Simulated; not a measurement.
# Al2SiH6 at 6 levels of theory: results, times and hardware

Al2SiH6 has 9 atoms, and is taken here as neutral and with spin multiplicity 1. A run at the CCSD(T)/def2-TZVPP level (210 basis functions) needed 44 s, on 2 threads of an Arm Neoverse V1.

Neighbour distances: Al–Si 2.66 Å, Al–Al 2.50 Å, Si–H 1.58 to 1.59 Å, Al–H 1.59 to 1.89 Å. Single points, run with an electronic-structure code. Settings: def2-TZVPP (210 functions). Hardware for each run: 2 threads of an Arm Neoverse V1.
- PBE-D4: 3.1 s; energy −777.48934 hartree
- r²SCAN-D4: 7.0 s; energy −777.83142 hartree
- B3LYP-D4: 3.8 s; energy −778.00173 hartree
- PBE0-D4: 4.4 s; energy −777.56584 hartree, HOMO–LUMO gap 4.39 eV
- ωB97M-V: 14 s; energy −777.83927 hartree
- CCSD(T) (15 frozen orbitals): 44 s; energy −776.58645 hartree, correlation energy −0.37713 hartree

On like hardware and at like settings, r²SCAN-D4 took about 2.3 times as long as PBE-D4, ωB97M-V about 4.6 times and CCSD(T) about 14 times.

The CCSD(T) run was launched with `dft run in.yaml --threads 2 --pin off --events-out ev --progress --plain --max-ram 4352MiB`.

Each time is the wall time of a single run on a shared host, where other jobs can slow it. The times of the program are those of a development build of December 2026. Unless noted, its times include a search for a lower state from other starts. Results belong to these settings; their convergence is not shown here.
